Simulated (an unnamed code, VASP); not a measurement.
# Timings for Fe2Au: r²SCAN

The system is a crystal of composition Fe2Au. A relaxation of cell and atoms at the r²SCAN level (3 atoms, 6×6×6 k mesh) took 1.9 min in the unnamed code, on 1 thread of an Arm Neoverse V1.

Starting cell: 3 atoms, space group Fm-3m, edges of 4.724 Å, angles of 60°, 24.84 Å³ per atom. Relaxation of cell and atoms, run with the unnamed code. Further output: populations. Settings: plane waves to 500 eV with PAW; a 6×6×6 k mesh; spin-polarised. r²SCAN took 1.9 min on 1 thread of an Arm Neoverse V1. Result: relaxed volume 17.42 Å³/atom, no gap, net moment 6.35 μB.

Another cell: 3 atoms, space group Fm-3m, edges of 4.132 Å, angles of 60°, 16.62 Å³ per atom. Single point with populations and fields on a grid, run with VASP 6.6.1. Settings: plane waves to 600 eV with PAW (Au, Fe); a 12×12×12 k mesh; spin-polarised; PBEsol. Result: no gap, pressure −0.2 GPa, net moment 6.04 μB.

The r²SCAN run was launched with `dft run input.yaml --threads 1 --pin off --max-ram 2560MiB --backend cpu --events-out ev --progress --plain --runs-dir out`.

Times are wall-clock times, each measured once on a host shared with other jobs, which makes it rough. The times of the unnamed code are those of a development build of December 2026. With spin, its times can include a search for a lower state. Some runs may not have reached the lowest state. Results belong to these settings; their convergence is not shown here.
